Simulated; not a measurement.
# What r²SCAN and CCSD(T) cost for C6H9Cl

C6H9Cl (SMILES C=CC1CC(Cl)C1) has 16 atoms, and is taken here as neutral and with spin multiplicity 1. A run at the CCSD(T)/def2-SVP level (147 basis functions) took 45 s, on 2 threads of an Intel Xeon Platinum 8259CL (Cascade Lake). Every run below took under a minute.

Neighbour distances: C–Cl 1.80 Å, C–C 1.34 to 1.56 Å, C–H 1.09 to 1.10 Å. Single points, run with an electronic-structure code. Each run used 2 threads of an Intel Xeon Platinum 8259CL (Cascade Lake).
- MP2 (def2-TZVPP, 354 functions; 11 frozen orbitals): 22 s; energy −693.18203 hartree, correlation energy −1.18805 hartree
- CCSD(T) (def2-SVP, 147 functions; 11 frozen orbitals): 45 s; energy −692.64763 hartree, correlation energy −1.06576 hartree

No ratio is drawn from the two times, since the runs differ in settings.

Another geometry was used too. Neighbour distances: C–Cl 1.78 Å, C–C 1.32 to 1.55 Å, C–H 1.08 to 1.09 Å. Single point, computed with an electronic-structure code. Settings: def2-SVP (147 functions); no search from other starts. r²SCAN-D4 took 4.2 s on 2 threads of an Intel Xeon Platinum 8259CL (Cascade Lake). Result: energy −693.71669 hartree, HOMO–LUMO gap 6.03 eV.

The CCSD(T)/def2-SVP run was launched with `dft run input.yaml --threads 2 --pin off --max-ram 5220MiB --events-out events.jsonl --progress --plain --runs-dir runs`.

Times are wall-clock times, each measured once on a host shared with other jobs, which makes it rough. The times of the program are those of a development build of December 2026. Unless noted, its times include a search for a lower state from other starts. Results belong to these settings; their convergence is not shown here.
